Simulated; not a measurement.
How long does CCSD(T) take for CH3BF?

CH3BF has 6 atoms, and is taken here with a charge of −1 and with spin multiplicity 1. A run at the CCSD(T)/def2-TZVPPD level (165 basis functions) took 15 s, on 2 threads of an Intel Xeon 6975P-C (Granite Rapids).

Neighbour distances: B–C 1.32 Å, F–H 1.00 Å, C–H 1.07 Å, B–H 1.18 Å. No bond of normal length joins CH2B and HF, which come within 1.77 Å. Single points, computed with an electronic-structure code. Settings: def2-TZVPPD (165 functions). Each one ran with 2 threads of an Intel Xeon 6975P-C (Granite Rapids).

Method     Energy (hartree)  Correlation energy (hartree)  HOMO–LUMO gap (eV)  Wall time  Notes
PBE-D4     −164.45504        –                             –                   1.3 s
r²SCAN-D4  −164.55581        –                             –                   2.1 s
B3LYP-D4   −164.66133        –                             –                   2.9 s
PBE0-D4    −164.45801        –                             4.51                2.1 s
ωB97M-V    −164.57949        –                             –                   4.2 s
CCSD(T)    −164.33828        −0.60463                      –                   15 s       3 frozen orbitals

On like hardware and at like settings, r²SCAN-D4 took about 1.6 times as long as PBE-D4, ωB97M-V about 3.2 times and CCSD(T) about 12 times.

The CCSD(T) run was launched with:
    dft run in.yaml --threads 2 --pin off --events-out ev --progress --plain --max-ram 4352MiB

Each time is the wall time of a single run on a host shared with other jobs, which makes it rough. The program was a development build of December 2026, and later builds may differ in speed. Unless noted, its times include a search for a lower state from other starts. The results hold for the settings shown, and need not be converged.
